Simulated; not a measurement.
# CaSn23O48 at 2 levels of theory: results, times and hardware

The system is a supercell of composition CaSn23O48 with a charge of −1 per cell. A run at the HSE06 level (72 atoms, 1×1×1 shifted k mesh) needed 60 s, on one NVIDIA GB300 GPU and 8 threads of an Arm Neoverse V2. Every run below took under five minutes.

Cell: 72 atoms, edges of 9.538, 9.538 and 9.636 Å, angles of 90°, 12.18 Å³ per atom. Single points with forces, populations and analysis of states, run with an electronic-structure code. Settings: a 1×1×1 shifted k mesh; spin-polarised; symmetry off. Each run used one NVIDIA GB300 GPU and 8 threads of an Arm Neoverse V2.

| Method | Basis | Gap (eV) | Largest force (eV/Å) | Net moment (μB) | Wall time |
| --- | --- | --- | --- | --- | --- |
| r²SCAN | PAW, 500 eV | 0.18 | 0.204 | 1.00 | 9.8 s |
| HSE06 | PAW, 420 eV | 0.38 | 0.326 | 1.00 | 60 s |

No ratio is drawn from the two times, since the runs differ in settings. At one k point in this cell, the results of HSE06 may be off.

The HSE06 run was launched with `dft run in.yaml --threads 8 --pin off --max-ram 118750MiB --runs-dir r --events-out ev --progress --plain --backend cuda --devices 0,`.

Times are wall-clock times, each measured once on a shared host, where other jobs can slow it. Other jobs may have used the GPU too. The program was a development build of December 2026, and later builds may differ in speed. With spin, its times can include a search for a lower state. Gaps lie between the cell's highest filled and lowest empty level on the k mesh. Results belong to these settings; their convergence is not shown here.
